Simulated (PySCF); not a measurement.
# What HCTH407 and PBE0 cost for C6H3ClF2

C6H3ClF2 (SMILES FC1=CC2C(Cl)=C(F)C12) has 12 atoms, and is taken here as neutral and with spin multiplicity 1. A TDDFT calculation at the PBE0/def2-SVPD level (217 basis functions) took 36 s in PySCF, on 1 thread of an Arm Neoverse V2. Every run below took under a minute.

Neighbour distances: C–Cl 1.70 Å, C–F 1.33 Å, C–C 1.33 to 1.56 Å, C–H 1.07 to 1.08 Å. TDDFT calculations with polarisability, run with PySCF 2.14.0 (with in-house routines). Settings: def2-SVPD (217 functions); density fitting. Hardware for each run: 1 thread of an Arm Neoverse V2.
- HCTH407 (3 singlets; Tamm–Dancoff; continuum solvent, acetone): 19 s; lowest singlet excitation 4.95 eV, HOMO–LUMO gap 4.45 eV
- PBE0 (6 singlets and 2 triplets): 36 s; lowest singlet excitation 5.35 eV, HOMO–LUMO gap 6.45 eV

No cost ratio is given, since the runs differ in settings.

Times are wall-clock times, each measured once on a shared host, where other jobs can slow it. The results hold for the settings shown, and need not be converged.
